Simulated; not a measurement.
# The cost of calculations on C2H8GeS

C2H8GeS (SMILES [CH3][GeH]([CH3])[SH]) has 12 atoms, and is taken here as neutral and with spin multiplicity 3, which need not be its ground state. A run at the PBE0/def2-TZVPD level (246 basis functions) finished in 31 s, on 2 threads of an Intel Xeon Platinum 8488C (Sapphire Rapids).

Neighbour distances include: Ge–S 2.24 Å, Ge–C 1.95 Å, Ge–H 1.54 Å, S–H 1.35 Å. Single point, computed with an electronic-structure code. Settings: def2-TZVPD (246 functions); unrestricted. PBE0 took 31 s on 2 threads of an Intel Xeon Platinum 8488C (Sapphire Rapids). Result: energy −2555.60704 hartree.

Another geometry was used too. Neighbour distances include: Ge–S 2.22 Å, Ge–C 1.99 Å, Ge–H 1.52 Å, S–H 1.33 Å. Single point, computed with an electronic-structure code. Settings: def2-SVP (118 functions); unrestricted; no search from other starts. r²SCAN-D4 took 2.9 s on 2 threads of an Intel Xeon Platinum 8488C (Sapphire Rapids). Result: energy −2555.51249 hartree.

The PBE0/def2-TZVPD run was launched with `dft run input.yaml --threads 2 --pin off --max-ram 4350MiB --events-out events.jsonl --progress --plain --runs-dir runs`.

Each time is the wall time of a single run on a host shared with other jobs, which makes it rough. The times of the program are those of a development build of December 2026. Unless noted, its times include a search for a lower state from other starts. Results belong to these settings; their convergence is not shown here.
